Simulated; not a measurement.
# What PBE and RPA@PBE cost for Ga2O2

Ga2O2 has 4 atoms, and is taken here as neutral and with spin multiplicity 3, which need not be its ground state. A run at the RPA@PBE/def2-TZVP level (158 basis functions) finished in 3.5 s, on 4 threads of an Arm Neoverse V2, building on an earlier run. Every run below took under ten seconds.

Neighbour distances: Ga–Ga 3.05 Å, Ga–O 1.92 Å. Single points, computed with an electronic-structure code. Settings: unrestricted; no search from other starts. Each run used 4 threads of an Arm Neoverse V2.

| Method | Basis | Energy (hartree) | Correlation energy (hartree) | Wall time | Notes |
| --- | --- | --- | --- | --- | --- |
| PBE-D4 | def2-TZVP (158 functions) | −3999.50241 | – | 2.2 s | started from an earlier run |
| r²SCAN-D4 | def2-TZVP (158 functions) | −4000.13184 | – | 5.5 s | started from an earlier run |
| HF | STO-3G (46 functions) | −3949.70028 | – | 0.90 s |  |
| B3LYP-D4 | def2-TZVP (158 functions) | −4000.32558 | – | 3.6 s | started from an earlier run |
| HSE06-D4 | def2-TZVP (158 functions) | −3999.54327 | – | 3.8 s | started from an earlier run |
| PBE0-D4 | def2-TZVP (158 functions) | −3999.54951 | – | 3.6 s | started from an earlier run |
| MP2 | def2-TZVP (158 functions) | −3997.11445 | −0.84133 | 4.8 s | 20 frozen orbitals; started from an earlier run |
| RPA@PBE | def2-TZVP (158 functions) | −3997.50832 | −1.33877 | 3.5 s | 20 frozen orbitals; started from an earlier run |

No ratio to PBE-D4/def2-TZVP is drawn for the higher levels, because of a start from an earlier run.

The RPA@PBE/def2-TZVP run was launched with `dft run in.yaml --threads 4 --pin off --events-out ev --progress --plain --max-ram 3916MiB`.

Each time is the wall time of a single run on a host shared with other jobs, which makes it rough. The program was a development build of December 2026, and later builds may differ in speed. Results belong to these settings; their convergence is not shown here.
